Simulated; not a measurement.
# Timings for COs: PBE, PBE0 and more

COs has 2 atoms, and is taken here with a charge of +1 and with spin multiplicity 4, which need not be its ground state. A run at the PBE0-D4/def2-SVP level (46 basis functions) took 1.3 s, on 2 threads of a virtual AMD Turin (Zen 5). Every run below took under ten seconds.

Neighbour distances: Os–C 1.68 Å. Single points, computed with an electronic-structure code. Settings: unrestricted; core potential. Each one ran with 2 threads of a virtual AMD Turin (Zen 5).

| Method | Basis | Energy (hartree) | Wall time | Notes |
| --- | --- | --- | --- | --- |
| LDA | def2-TZVPP | −127.82936 | 2.0 s |  |
| PBE-D4 | def2-TZVPP | −128.34248 | 4.7 s |  |
| r²SCAN-D4 | def2-TZVPP | −128.36525 | 2.8 s |  |
| B3LYP-D4 | def2-TZVPP | −128.36787 | 1.8 s |  |
| PBE0-D4 | def2-SVP (46 functions) | −128.22426 | 1.3 s |  |
| ωB97M-V | def2-TZVPP | −128.22273 | 4.5 s |  |
| B2PLYP | def2-TZVPP | −128.18408 | 2.9 s | 1 frozen orbital |

No ratio to PBE-D4/def2-TZVPP is drawn for the higher levels, because of different settings or searches for a lower state.

The PBE0-D4/def2-SVP run was launched with `dft run input.yaml --threads 2 --pin off --max-ram 5120MiB --backend cpu --events-out ev --progress --plain --runs-dir out`.

Times are wall-clock times, each measured once on a shared host, where other jobs can slow it. The times of the program are those of a development build of December 2026. Unless noted, its times include a search for a lower state from other starts. The results hold for the settings shown, and need not be converged.
